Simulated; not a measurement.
# CH5FOSSi at 2 levels of theory: results, times and hardware

CH5FOSSi (SMILES O[SiH](S)CF) has 10 atoms, and is taken here as neutral and with spin multiplicity 3, which need not be its ground state. A run at the r²SCAN50-D3(BJ)/ANO-RCC-VTZP level (228 basis functions) took 29 s, on 4 threads of an Arm Neoverse V2. Every run below took under a minute.

Neighbour distances include: Si–S 2.13 Å, Si–O 1.64 Å, Si–C 1.89 Å, C–F 1.40 Å. Single points, run with an electronic-structure code. Settings: unrestricted. Hardware for each run: 4 threads of an Arm Neoverse V2.
- r²SCAN50-D3(BJ) (ANO-RCC-VTZP, 228 functions): 29 s; energy −905.48950 hartree
- ωB97X-V (pcseg-2, 228 functions): 22 s; energy −903.66049 hartree

No cost ratio is given, since the runs differ in settings.

The r²SCAN50-D3(BJ)/ANO-RCC-VTZP run was launched with `dft run in.yaml --threads 4 --pin off --events-out ev --progress --plain --max-ram 10444MiB`.

Each time is the wall time of a single run on a host shared with other jobs, which makes it rough. The times of the program are those of a development build of December 2026. Unless noted, its times include a search for a lower state from other starts. The results hold for the settings shown, and need not be converged.
